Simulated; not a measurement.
# The cost of calculations on ZnS

The system is a periodic cell of composition ZnS. A run at the r²SCAN level (40 atoms, 8×8×1 k mesh) needed 9.3 min, on 1 thread of an Intel Xeon Platinum 8259CL (Cascade Lake). Every run below took under ten minutes.

Cell: 40 atoms, space group P3m1, edges of 3.807, 3.807 and 62.317 Å, angles of 90°, 90° and 120°, 19.55 Å³ per atom. Single points with forces, stress, populations and field gradients, computed with an electronic-structure code. Settings: an 8×8×1 k mesh; no spin polarisation. Each run used 1 thread of an Intel Xeon Platinum 8259CL (Cascade Lake).

| Method | Basis | Gap (eV) | Pressure (GPa) | Largest force (eV/Å) | Wall time |
| --- | --- | --- | --- | --- | --- |
| PBE | PAW, 420 eV | 2.17 | 2.3 | 0.012 | 4.7 min |
| r²SCAN | PAW, 500 eV | 2.73 | 0.1 | 0.013 | 9.3 min |

No cost ratio is given, since the runs differ in settings.

The r²SCAN run was launched with `dft run input.yaml --threads 1 --pin off --max-ram 3072MiB --backend cpu --events-out ev --progress --plain --runs-dir out`.

Each time is the wall time of a single run on a shared host, where other jobs can slow it. The program was a development build of December 2026, and later builds may differ in speed. Gaps are read on the k mesh, which can miss the band edges. The results hold for the settings shown, and need not be converged.
